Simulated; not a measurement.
# CHFSnZn: results and run times by method

CHFSnZn (SMILES [F][Zn][CH]=[Sn]) has 5 atoms, and is taken here as neutral and with spin multiplicity 1. A run at the CCSD(T)/def2-SVP level (90 basis functions) finished in 22 s, on 1 thread of an Arm Neoverse V1. Every run below took under a minute.

Neighbour distances: Sn–C 2.00 Å, Zn–F 1.75 Å, Zn–C 1.90 Å, C–H 1.10 Å. Single points, run with an electronic-structure code. Settings: core potential. Each run used 1 thread of an Arm Neoverse V1.
- PBE0 (def2-TZVPD, 193 functions; also forces): 16 s; energy −2131.90866 hartree, HOMO–LUMO gap 3.37 eV, dipole 4.20 D
- MP2 (def2-TZVPP, 190 functions; 11 frozen orbitals): 11 s; energy −2130.64194 hartree, correlation energy −1.56440 hartree
- CCSD(T) (def2-SVP, 90 functions; 11 frozen orbitals): 22 s; energy −2129.45175 hartree, correlation energy −0.80197 hartree

No ratio to PBE0/def2-TZVPD is drawn for MP2/def2-TZVPP or CCSD(T)/def2-SVP, since the runs differ in settings.

The CCSD(T)/def2-SVP run was launched with `dft run input.yaml --threads 1 --pin off --max-ram 2610MiB --events-out events.jsonl --progress --plain --runs-dir runs`.

Each time is the wall time of a single run on a shared host, where other jobs can slow it. The times of the program are those of a development build of December 2026. Unless noted, its times include a search for a lower state from other starts. Results belong to these settings; their convergence is not shown here.
